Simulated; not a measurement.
# What PBE and CCSD(T) cost for Si3H7OF

Si3H7OF (SMILES O[Si](F)([SiH3])[SiH3]) has 12 atoms, and is taken here as neutral and with spin multiplicity 1. A run at the CCSD(T)/def2-TZVPP level (286 basis functions) needed 2.0 min, on 4 threads of an Intel Xeon Platinum 8581C (Emerald Rapids). Every run below took under five minutes.

Neighbour distances include: Si–Si 2.34 to 2.35 Å, Si–F 1.61 Å, Si–O 1.64 Å, Si–H 1.49 Å. Single points, computed with an electronic-structure code. Each one ran with 4 threads of an Intel Xeon Platinum 8581C (Emerald Rapids).

| Method | Basis | Energy (hartree) | Correlation energy (hartree) | HOMO–LUMO gap (eV) | Dipole (D) | Wall time | Notes |
| --- | --- | --- | --- | --- | --- | --- | --- |
| LDA | def2-TZVPP (286 functions) | −1043.26228 | – | 4.79 | – | 1.2 s |  |
| BLYP-D4 | def2-TZVPP (286 functions) | −1047.94881 | – | 4.92 | – | 2.1 s |  |
| B97M-V | def2-TZVPP (286 functions) | −1047.68718 | – | 5.24 | – | 7.0 s |  |
| r²SCAN-D4 | def2-TZVPP (286 functions) | −1047.81114 | – | 5.35 | 1.32 | 3.5 s | also forces |
| CAM-B3LYP-D4 | def2-TZVPP (286 functions) | −1047.94845 | – | 9.12 | – | 3.7 s |  |
| HSE06-D4 | def2-TZVPP (286 functions) | −1047.40114 | – | 6.05 | – | 3.3 s |  |
| PBE0-D4 | def2-TZVPP (286 functions) | −1047.42948 | – | 6.81 | – | 2.8 s |  |
| PBE-QIDH | def2-TZVPP (286 functions) | −1047.14503 | – | – | – | 5.5 s | 17 frozen orbitals |
| MP2 | def2-QZVPP (534 functions) | −1046.36782 | −0.93369 | – | – | 21 s | 17 frozen orbitals |
| RPA@PBE | def2-TZVPP (286 functions) | −1046.78988 | −1.46998 | – | – | 4.5 s | 17 frozen orbitals |
| CCSD(T) | def2-TZVPP (286 functions) | −1046.34749 | −0.94916 | – | – | 2.0 min | 17 frozen orbitals |

At the same numerical settings on the same kind of machine, PBE-QIDH/def2-TZVPP took about 4.4 times as long as LDA/def2-TZVPP, RPA@PBE/def2-TZVPP about 3.6 times and CCSD(T)/def2-TZVPP about 98 times. No ratio to LDA/def2-TZVPP is drawn for r²SCAN-D4/def2-TZVPP or MP2/def2-QZVPP, since the runs differ in settings.

Neighbour distances include: Si–Si 2.34 to 2.35 Å, Si–F 1.61 Å, Si–O 1.64 Å, Si–H 1.49 Å. The geometry need not be a minimum. Single points, run with an electronic-structure code.

| Method | Basis | Energy (hartree) | Correlation energy (hartree) | Wall time | Hardware | Notes |
| --- | --- | --- | --- | --- | --- | --- |
| PBE-D4 | def2-TZVPP (286 functions) | −1047.34034 | – | 1.9 s | 4 threads, AMD EPYC 7R13 (Zen 3) |  |
| MP2 | def2-QZVPP (534 functions) | −1046.36782 | −0.93369 | 1.8 s | 1 × NVIDIA H100 + 4 threads, AMD EPYC 7R13 (Zen 3) | 17 frozen orbitals |
| CCSD(T) | def2-TZVPP (286 functions) | −1046.34749 | −0.94916 | 2.1 s | 1 × NVIDIA H100 + 4 threads, AMD EPYC 7R13 (Zen 3) | 17 frozen orbitals |

No ratio to PBE-D4/def2-TZVPP is drawn for MP2/def2-QZVPP or CCSD(T)/def2-TZVPP, since the runs differ in hardware or settings.

Neighbour distances at the start include: Si–Si 2.35 to 2.36 Å, Si–F 1.61 Å, Si–O 1.66 Å, Si–H 1.48 to 1.49 Å. Geometry optimisation, computed with an electronic-structure code. Settings: def2-TZVP (215 functions). PBE0-D4 took 16 s on one NVIDIA H100 GPU and 4 threads of an AMD EPYC 7R13 (Zen 3). Result: energy −1047.42675 hartree, dipole 1.37 D.

The CCSD(T)/def2-TZVPP (CPU) run was launched with `dft run in.yaml --threads 4 --pin off --events-out ev --progress --plain --max-ram 10444MiB`.

Each time is the wall time of a single run on a host shared with other jobs, which makes it rough. Other jobs may have used the GPU too. The times of the program are those of a development build of December 2026. Unless noted, its times include a search for a lower state from other starts. The results hold for the settings shown, and need not be converged.
